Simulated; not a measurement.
# The cost of calculations on C2H5Sb

C2H5Sb (SMILES C#C.[SbH3]) has 8 atoms, and is taken here as neutral and with spin multiplicity 1. A run at the CCSD(T)/def2-TZVPPD level (215 basis functions) finished in 22 s, on 4 threads of an AMD EPYC 9R45 (Zen 5). Every run below took under a minute.

Neighbour distances: C–C 1.20 Å, Sb–H 1.71 Å, C–H 1.06 to 1.07 Å. No bond of normal length joins C2H2 and SbH3, which come within 3.43 Å. Single points, run with an electronic-structure code. Settings: core potential. Each one ran with 4 threads of an AMD EPYC 9R45 (Zen 5).

| Method | Basis | Energy (hartree) | Correlation energy (hartree) | HOMO–LUMO gap (eV) | Wall time | Notes |
| --- | --- | --- | --- | --- | --- | --- |
| BLYP-D4 | def2-TZVPPD (215 functions) | −319.31649 | – | – | 0.65 s |  |
| PBE-D4 | def2-TZVPPD (215 functions) | −319.27429 | – | – | 0.55 s |  |
| B97M-V | def2-TZVPPD (215 functions) | −319.39375 | – | – | 1.7 s |  |
| r²SCAN-D4 | def2-TZVPPD (215 functions) | −319.43039 | – | – | 0.85 s |  |
| B3LYP-D4 | def2-TZVPPD (215 functions) | −319.49191 | – | – | 0.80 s |  |
| HSE06-D4 | def2-TZVPPD (215 functions) | −319.28574 | – | – | 0.80 s |  |
| PBE0-D4 | def2-TZVPPD (215 functions) | −319.29309 | – | 7.18 | 0.75 s |  |
| B2PLYP | def2-TZVPPD (215 functions) | −319.10901 | – | – | 1.6 s | 6 frozen orbitals |
| MP2 | def2-QZVPPD (379 functions) | −318.77751 | −0.94001 | – | 3.8 s | 6 frozen orbitals |
| CCSD(T) | def2-TZVPPD (215 functions) | −318.56385 | −0.73157 | – | 22 s | 6 frozen orbitals |

On like hardware and at like settings, B2PLYP/def2-TZVPPD took about as long as B97M-V/def2-TZVPPD, and CCSD(T)/def2-TZVPPD about 13 times as long. No ratio to B97M-V/def2-TZVPPD is drawn for the other higher levels, because of different settings or a very short run.

The CCSD(T)/def2-TZVPPD run was launched with `dft run in.yaml --threads 4 --pin off --events-out ev --progress --plain --max-ram 9574MiB`.

Times are wall-clock times, each measured once on a host shared with other jobs, which makes it rough. The times of the program are those of a development build of December 2026. Unless noted, its times include a search for a lower state from other starts. Results belong to these settings; their convergence is not shown here.
